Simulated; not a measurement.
# The cost of calculations on CH4AlBSn

CH4AlBSn has 8 atoms, and is taken here as neutral and with spin multiplicity 1. A run at the r²SCAN-D4/def2-SVP level (92 basis functions) took 7.0 s, on 1 thread of an AMD EPYC (Zen 3). Every run below took under ten seconds.

Neighbour distances include: Al–Sn 2.55 Å, Al–C 2.08 Å, B–C 1.38 Å, Sn–H 1.80 Å. Single points, run with an electronic-structure code. Hardware for each run: 1 thread of an AMD EPYC (Zen 3).

| Method | Basis | Energy (hartree) | Wall time | Notes |
| --- | --- | --- | --- | --- |
| r²SCAN-D4 | def2-SVP (92 functions) | −521.89544 | 7.0 s | no search from other starts; core potential |
| HF | STO-3G (50 functions) | −6266.26350 | 2.4 s |  |

No ratio is drawn from the two times, since the runs differ in settings.

The r²SCAN-D4/def2-SVP run was launched with `dft run input.yaml --threads 1 --pin off --max-ram 2610MiB --events-out events.jsonl --progress --plain --runs-dir runs`.

Each time is the wall time of a single run on a host shared with other jobs, which makes it rough. The program was a development build of December 2026, and later builds may differ in speed. Unless noted, its times include a search for a lower state from other starts. The results hold for the settings shown, and need not be converged.
